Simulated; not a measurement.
The cost of calculations on Zn16S15

The system is a supercell of composition Zn16S15 with a charge of +1 per cell. A run at the HSE06 level (31 atoms, 1×1×1 shifted k mesh) finished in 2.1 min, on 8 threads of an AMD EPYC 7R43 (Zen 3), building on an earlier run.

Cell: 31 atoms, edges of 9.429 Å, angles of 109.5°, 20.81 Å³ per atom. Single points with forces, computed with an electronic-structure code. Settings: a 1×1×1 shifted k mesh; spin-polarised; total moment held. Hardware for each run: 8 threads of an AMD EPYC 7R43 (Zen 3).

Method  Basis                         Gap (eV)  Largest force (eV/Å)  Net moment (μB)  Wall time  Notes
PBE     PAW (an earlier set), 550 eV  0.54      0.018                 1.00             13 s
r²SCAN  PAW (an earlier set), 500 eV  0.83      0.110                 1.00             19 s
HSE06   PAW (an earlier set), 420 eV  –         0.059                 –                2.1 min    started from an earlier run; also populations, field gradients and analysis of states

No ratio to PBE is drawn for r²SCAN or HSE06, since the runs differ in settings. At one k point in this cell, the results of HSE06 may be off.

The HSE06 run was launched with:
    dft run input.yaml --threads 8 --pin off --max-ram 19783MiB --backend cpu --events-out ev --progress --plain --runs-dir out

Each time is the wall time of a single run on a shared host, where other jobs can slow it. The program was a development build of December 2026, and later builds may differ in speed. With spin, its times can include a search for a lower state. Gaps lie between the cell's highest filled and lowest empty level on the k mesh. The 1×1×1 mesh is coarse, and a denser one would cost more. The results hold for the settings shown, and need not be converged.
